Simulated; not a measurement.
# CH2FSiZn at 2 levels of theory: results, times and hardware

CH2FSiZn (SMILES C=[Si](F)[Zn]) has 6 atoms, and is taken here as neutral and with spin multiplicity 2. A run at the r²SCAN-D4/def2-SVP level (87 basis functions) took 4.5 s, on 2 threads of an Intel Xeon at 2.7 GHz. Every run below took under a minute.

Neighbour distances: Zn–Si 2.39 Å, Si–F 1.66 Å, Si–C 1.81 Å, C–H 1.08 Å. Single points, run with an electronic-structure code. Settings: unrestricted. Each run used 2 threads of an Intel Xeon at 2.7 GHz.

| Method | Basis | Energy (hartree) | Wall time | Notes |
| --- | --- | --- | --- | --- |
| r²SCAN-D4 | def2-SVP (87 functions) | −2207.43570 | 4.5 s | no search from other starts |
| HF | STO-3G (39 functions) | −2179.59703 | 17 s |  |

No cost ratio is given, since the runs differ in settings. ⟨S²⟩ of the unrestricted determinant reaches 2.70, against 0.75 for a pure spin state.

The r²SCAN-D4/def2-SVP run was launched with `dft run input.yaml --threads 2 --pin off --max-ram 4350MiB --events-out events.jsonl --progress --plain --runs-dir runs`.

Each time is the wall time of a single run on a host shared with other jobs, which makes it rough. The times of the program are those of a development build of December 2026. Unless noted, its times include a search for a lower state from other starts. The results hold for the settings shown, and need not be converged.
